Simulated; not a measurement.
Timings for Sn31GeTe32: PBEsol and HSE06

The system is a supercell of composition Sn31GeTe32 with a charge of +2 per cell. A run at the HSE06 level (64 atoms, 1×1×1 shifted k mesh) took 2.4 min, on one NVIDIA GB200 GPU and 8 threads of an Arm Neoverse V2. Every run below took under five minutes.

Cell: 64 atoms, edges of 12.569 Å, angles of 90°, 31.03 Å³ per atom. Single point with forces, populations and analysis of states, run with an electronic-structure code. Settings: plane waves to 420 eV with PAW; a 1×1×1 shifted k mesh; spin-polarised; symmetry off. HSE06 took 2.4 min on one NVIDIA GB200 GPU and 8 threads of an Arm Neoverse V2. Result: largest force 0.041 eV/Å.

At one k point in this cell, the results of HSE06 may be off.

Starting cell: 64 atoms, edges of 12.569 Å, angles of 90°, 31.03 Å³ per atom. Its atoms' positions may differ from those above. Relaxation of the atoms, run with an electronic-structure code. Further output: populations. Settings: plane waves to 420 eV with PAW; a 1×1×1 shifted k mesh; no spin polarisation; symmetry off. PBEsol took 4.4 s on one NVIDIA GB200 GPU and 8 threads of an Arm Neoverse V2. Result: no gap.

The HSE06 run was launched with:
    dft run in.yaml --threads 8 --pin off --max-ram 118750MiB --runs-dir r --events-out ev --progress --plain --backend cuda --devices 0, --max-vram 170GiB

Each time is the wall time of a single run on a shared host, where other jobs can slow it. Other jobs may have used the GPU too. The times of the program are those of a development build of December 2026. With spin, its times can include a search for a lower state. The 1×1×1 mesh is coarse, and a denser one would cost more. Results belong to these settings; their convergence is not shown here.
